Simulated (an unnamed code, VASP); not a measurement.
# What r²SCAN cost for Zr2AgAs3

The system is a crystal of composition Zr2AgAs3. A relaxation of cell and atoms at the r²SCAN+rVV10 level (6 atoms, 12×12×4 k mesh) took 2.1 min in the unnamed code, on 2 threads of an AMD EPYC 7R13 (Zen 3).

Starting cell: 6 atoms, space group P-3m1, edges of 3.826, 3.826 and 9.578 Å, angles of 90°, 90° and 120°, 20.24 Å³ per atom. Relaxation of cell and atoms, run with the unnamed code. Settings: plane waves to 500 eV with PAW; a 12×12×4 k mesh; no spin polarisation. r²SCAN+rVV10 took 2.1 min on 2 threads of an AMD EPYC 7R13 (Zen 3). Result: relaxed volume 20.99 Å³/atom, no gap.

The cell is the same as at the start above. Single point with forces and stress, run with VASP 6.6.1. Settings: plane waves to 520 eV with PAW (Ag, As, Zr_sv); a 6×6×2 k mesh; no spin polarisation; PBEsol. Result: no gap, pressure 0.3 GPa, largest force 0.026 eV/Å.

The r²SCAN+rVV10 run was launched with `dft run input.yaml --threads 2 --pin off --max-ram 29491MiB --backend cpu --events-out ev --progress --plain --runs-dir out`.

Each time is the wall time of a single run on a shared host, where other jobs can slow it. The times of the unnamed code are those of a development build of December 2026. Results belong to these settings; their convergence is not shown here.
